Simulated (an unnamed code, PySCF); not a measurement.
# Timings for CH7OSi2: PBE0

CH7OSi2 (SMILES C[SiH]=[O+][SiH3]) has 11 atoms, and is taken here with a charge of +1 and with spin multiplicity 1. A run at the PBE0-D3(BJ)/def2-TZVP level (178 basis functions) needed 10 s in PySCF, on 1 thread of an Arm Neoverse N1.

Neighbour distances: Si–O 1.56 to 1.73 Å, Si–C 1.87 Å, Si–H 1.45 to 1.46 Å, C–H 1.09 Å. Single point, computed with PySCF 2.14.0 (with in-house routines). Settings: def2-TZVP (178 functions); density fitting. PBE0-D3(BJ) took 10 s on 1 thread of an Arm Neoverse N1. Result: energy −696.01123 hartree, HOMO–LUMO gap 6.34 eV.

Another geometry was used too. Neighbour distances: Si–O 1.64 Å, Si–C 1.87 Å, Si–H 1.48 to 1.50 Å, C–H 1.09 Å. Single point, run with the unnamed code. Settings: def2-mTZVPP (132 functions), RPBE-D4. Result: energy −696.29521 hartree.

Each time is the wall time of a single run on a shared host, where other jobs can slow it. The results hold for the settings shown, and need not be converged.
